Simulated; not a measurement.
# CH5GeN at 11 levels of theory: results, times and hardware

CH5GeN (SMILES C=[N][GeH3]) has 8 atoms, and is taken here as neutral and with spin multiplicity 1. A run at the CCSD(T)/def2-TZVPP level (180 basis functions) took 41 s, on 2 threads of an Intel Xeon Platinum 8175M (Skylake). Every run below took under a minute.

Neighbour distances: Ge–N 1.86 Å, C–N 1.26 Å, Ge–H 1.53 to 1.55 Å, C–H 1.10 Å. Single points, run with an electronic-structure code. Each one ran with 2 threads of an Intel Xeon Platinum 8175M (Skylake).

| Method | Basis | Energy (hartree) | Correlation energy (hartree) | HOMO–LUMO gap (eV) | Dipole (D) | Wall time | Notes |
| --- | --- | --- | --- | --- | --- | --- | --- |
| LDA | def2-TZVPP (180 functions) | −2168.86360 | – | 3.77 | – | 1.2 s |  |
| revPBE-D4 | def2-TZVPP (180 functions) | −2172.69761 | – | 3.96 | – | 1.9 s |  |
| B97M-V | def2-TZVPP (180 functions) | −2172.47652 | – | 4.65 | – | 7.5 s |  |
| r²SCAN-D4 | def2-TZVPP (180 functions) | −2172.80401 | – | 4.41 | 1.34 | 4.1 s | also forces |
| HSE06-D4 | def2-TZVPP (180 functions) | −2172.48911 | – | 5.63 | – | 3.1 s |  |
| PBE0-D4 | def2-TZVPP (180 functions) | −2172.49436 | – | 6.42 | – | 2.7 s |  |
| ωB97X-V | def2-TZVPP (180 functions) | −2172.64995 | – | 11.18 | – | 7.0 s |  |
| PBE-QIDH | def2-TZVPP (180 functions) | −2172.14925 | – | – | – | 5.5 s | 11 frozen orbitals |
| MP2 | def2-QZVPP (353 functions) | −2171.56368 | −0.91418 | – | – | 19 s | 11 frozen orbitals |
| RPA@PBE | def2-TZVPP (180 functions) | −2171.57459 | −1.02364 | – | – | 4.4 s | 11 frozen orbitals |
| CCSD(T) | def2-TZVPP (180 functions) | −2171.28043 | −0.67775 | – | – | 41 s | 11 frozen orbitals |

On like hardware and at like settings, PBE-QIDH/def2-TZVPP took about 4.6 times as long as LDA/def2-TZVPP, RPA@PBE/def2-TZVPP about 3.6 times and CCSD(T)/def2-TZVPP about 34 times. No ratio to LDA/def2-TZVPP is drawn for r²SCAN-D4/def2-TZVPP or MP2/def2-QZVPP, since the runs differ in settings.

The CCSD(T)/def2-TZVPP run was launched with `dft run in.yaml --threads 2 --pin off --events-out ev --progress --plain --max-ram 4352MiB`.

Each time is the wall time of a single run on a shared host, where other jobs can slow it. The program was a development build of December 2026, and later builds may differ in speed. Unless noted, its times include a search for a lower state from other starts. The results hold for the settings shown, and need not be converged.
